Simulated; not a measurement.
Timings for AlGeSi2: HF and r²SCAN

AlGeSi2 (SMILES [Al][Si]1=[Ge]=[Si]1) has 4 atoms, and is taken here as neutral and with spin multiplicity 2. A run at the r²SCAN-D4/def2-SVP level (86 basis functions) finished in 3.6 s, on 1 thread of an AMD EPYC 9R45 (Zen 5). Every run below took under ten seconds.

Neighbour distances: Ge–Si 2.31 to 2.35 Å, Si–Si 2.56 Å, Al–Si 2.39 Å. Single points, computed with an electronic-structure code. Settings: unrestricted. Each one ran with 1 thread of an AMD EPYC 9R45 (Zen 5).

Method     Basis                    Energy (hartree)  Wall time  Notes
r²SCAN-D4  def2-SVP (86 functions)  −2897.72374       3.6 s      no search from other starts
HF         STO-3G (45 functions)    −2861.75958       3.3 s

No ratio is drawn from the two times, since the runs differ in settings. ⟨S²⟩ of the unrestricted determinant reaches 1.38, against 0.75 for a pure spin state.

The r²SCAN-D4/def2-SVP run was launched with:
    dft run input.yaml --threads 1 --pin off --max-ram 2610MiB --events-out events.jsonl --progress --plain --runs-dir runs

Each time is the wall time of a single run on a host shared with other jobs, which makes it rough. The program was a development build of December 2026, and later builds may differ in speed. Unless noted, its times include a search for a lower state from other starts. Results belong to these settings; their convergence is not shown here.
